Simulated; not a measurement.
# What PBE and RPA@PBE cost for PbTe2

PbTe2 has 3 atoms, and is taken here as neutral and with spin multiplicity 5, which need not be its ground state. A run at the RPA@PBE/def2-TZVP level (150 basis functions) needed 6.0 s, on 4 threads of an Arm Neoverse V1, building on an earlier run. Every run below took under a minute.

Neighbour distances: Pb–Te 3.08 Å. Single points, run with an electronic-structure code. Settings: def2-TZVP (150 functions); unrestricted; no search from other starts; core potential; started from an earlier run. Each run used 4 threads of an Arm Neoverse V1.

| Method | Energy (hartree) | Correlation energy (hartree) | Wall time | Notes |
| --- | --- | --- | --- | --- |
| LDA | −727.88243 | – | 5.5 s |  |
| PBE-D4 | −728.95109 | – | 4.5 s |  |
| B97M-V | −728.89399 | – | 22 s |  |
| r²SCAN-D4 | −729.23084 | – | 6.5 s |  |
| B3LYP-D4 | −729.17964 | – | 4.8 s |  |
| HSE06-D4 | −728.95080 | – | 5.5 s |  |
| PBE0-D4 | −728.95386 | – | 8.0 s |  |
| MP2 | −727.13089 | −1.24082 | 3.7 s | 12 frozen orbitals |
| RPA@PBE | −727.41460 | −1.56837 | 6.0 s | 12 frozen orbitals |

No ratio to PBE-D4 is drawn for the higher levels, because of a start from an earlier run.

The RPA@PBE run was launched with `dft run in.yaml --threads 4 --pin off --events-out ev --progress --plain --max-ram 3916MiB`.

Each time is the wall time of a single run on a shared host, where other jobs can slow it. The program was a development build of December 2026, and later builds may differ in speed. Results belong to these settings; their convergence is not shown here.
